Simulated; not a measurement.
# How long does B2PLYP take for C2H3O3Si?

C2H3O3Si (SMILES [C]#C[Si](O)(O)O) has 9 atoms, and is taken here as neutral and with spin multiplicity 4, which need not be its ground state. A run at the B2PLYP/def2-SVPD level (157 basis functions) finished in 96 s, on 2 threads of an AMD EPYC 7R13 (Zen 3). Every run below took under five minutes.

Neighbour distances: Si–O 1.62 Å, Si–C 1.84 Å, C–C 1.21 Å, O–H 0.96 Å. Single point, computed with an electronic-structure code. Settings: def2-SVPD (157 functions); unrestricted. B2PLYP (10 frozen orbitals) took 96 s on 2 threads of an AMD EPYC 7R13 (Zen 3). Result: energy −592.28560 hartree.

Another geometry was used too. Neighbour distances: Si–O 1.70 Å, Si–C 1.93 Å, C–C 1.27 Å, O–H 1.01 Å. The geometry need not be a minimum. Single point, computed with an electronic-structure code. Settings: aug-cc-pVDZ (169 functions); unrestricted. CAM-B3LYP-D3(BJ) took 83 s on 2 threads of an AMD EPYC 7R13 (Zen 3). Result: energy −592.91205 hartree.

The B2PLYP/def2-SVPD run was launched with `dft run in.yaml --threads 2 --pin off --events-out ev --progress --plain --max-ram 32768MiB --backend cpu`.

Each time is the wall time of a single run on a host shared with other jobs, which makes it rough. The program was a development build of December 2026, and later builds may differ in speed. Unless noted, its times include a search for a lower state from other starts. Results belong to these settings; their convergence is not shown here.
